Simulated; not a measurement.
# What PBE and r²SCAN cost for V5Te4

The system is a crystal of composition V5Te4. A relaxation of cell and atoms at the r²SCAN level (9 atoms, 10×10×10 k mesh) took 8.7 min, on 4 threads of an Arm Neoverse V1.

Starting cell: 9 atoms, space group I4/m, edges of 7.138 Å, angles of 94.4°, 94.4° and 147.7°, 20.77 Å³ per atom. Relaxations of cell and atoms, run with an electronic-structure code. Settings: a 10×10×10 k mesh; no spin polarisation.
- PBE (plane waves to 420 eV with PAW): 4.2 min on 4 threads of an Intel Xeon at 2.5 GHz (Skylake/Cascade Lake); relaxed volume 20.70 Å³/atom, no gap
- r²SCAN (plane waves to 500 eV with PAW): 8.7 min on 4 threads of an Arm Neoverse V1; relaxed volume 20.83 Å³/atom, no gap

No cost ratio is given, since the runs differ in hardware and settings.

The r²SCAN run was launched with `dft run input.yaml --threads 4 --pin off --max-ram 8192MiB --backend cpu --events-out ev --progress --plain --runs-dir out`.

Each time is the wall time of a single run on a shared host, where other jobs can slow it. The times of the program are those of a development build of December 2026. Results belong to these settings; their convergence is not shown here.
